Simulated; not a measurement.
C4H13SSn at 11 levels of theory: results, times and hardware

C4H13SSn has 19 atoms, and is taken here as neutral and with spin multiplicity 2. A run at the CCSD(T)/def2-TZVPP level (398 basis functions) took 2.3 min, on one NVIDIA H100 GPU and 4 threads of an AMD EPYC 7R13 (Zen 3).

Neighbour distances: Sn–C 2.15 Å, S–H 1.35 Å, C–H 1.09 Å. No bond of normal length joins C4H12Sn and HS, which come within 2.79 Å. Single points, run with an electronic-structure code. Settings: unrestricted; core potential. Each run used one NVIDIA H100 GPU and 4 threads of an AMD EPYC 7R13 (Zen 3).

Method     Basis                       Energy (hartree)  Correlation energy (hartree)  Wall time  Notes
LDA        def2-TZVPP (398 functions)  −769.48386        –                             13 s
PBE-D4     def2-TZVPP (398 functions)  −772.36418        –                             15 s
B97M-V     def2-TZVPP (398 functions)  −772.67094        –                             19 s
r²SCAN-D4  def2-TZVPP (398 functions)  −772.72159        –                             13 s
B3LYP-D4   def2-TZVPP (398 functions)  −772.90049        –                             6.5 s
PBE0-D4    def2-TZVPP (398 functions)  −772.44332        –                             9.0 s
ωB97M-V    def2-TZVPP (398 functions)  −772.58556        –                             10 s
B2PLYP     def2-TZVPP (398 functions)  −772.27132        –                             7.5 s      13 frozen orbitals
MP2        def2-QZVPP (770 functions)  −771.47867        −1.49467                      46 s       13 frozen orbitals
RPA@PBE    def2-TZVPP (398 functions)  −771.91703        −2.02315                      15 s       13 frozen orbitals
CCSD(T)    def2-TZVPP (398 functions)  −771.30623        −1.34306                      2.3 min    13 frozen orbitals

No ratio to PBE-D4/def2-TZVPP is drawn for the higher levels, because of different settings or searches for a lower state.

The CCSD(T)/def2-TZVPP run was launched with:
    dft run in.yaml --threads 4 --pin off --events-out ev --progress --plain --max-ram 66560MiB --backend cuda --devices 0, --max-vram 37GiB

Each time is the wall time of a single run on a host shared with other jobs, which makes it rough. Other jobs may have used the GPU too. The times of the program are those of a development build of December 2026. Unless noted, its times include a search for a lower state from other starts. The results hold for the settings shown, and need not be converged.
